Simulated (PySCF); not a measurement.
The cost of calculations on C2H2GdO4

C2H2GdO4 has 9 atoms, and is taken here with a charge of +1 and with spin multiplicity 1. A run at the TPSSh level (127 basis functions) needed 12 s in PySCF, on 2 threads of an Arm Neoverse V1, building on an earlier run. Every run below took under a minute.

Neighbour distances: Gd–O 2.27 Å, Gd–C 2.63 Å, C–O 1.28 Å, C–H 1.11 Å. Single points with forces, computed with PySCF 2.14.0. Settings: Gd lcecp-1-SVP with ECP53, O def2-SVP, C def2-SVP, H def2-SVP (127 functions); density fitting; 7 f electrons in the core, outside the multiplicity; started from an earlier run. Each one ran with 2 threads of an Arm Neoverse V1.

Method  Energy (hartree)  HOMO–LUMO gap (eV)  Wall time
BP86    −413.94189        4.60                9.9 s
M06-L   −413.84210        5.60                13 s
HF      −411.50713        13.76               4.5 s
TPSSh   −413.88055        5.74                12 s

No ratio to BP86 is drawn for M06-L or TPSSh, because of a start from an earlier run.

The TPSSh run was launched with:
    OMP_NUM_THREADS=2 python run.py

Times are wall-clock times, each measured once on a shared host, where other jobs can slow it. Results belong to these settings; their convergence is not shown here.
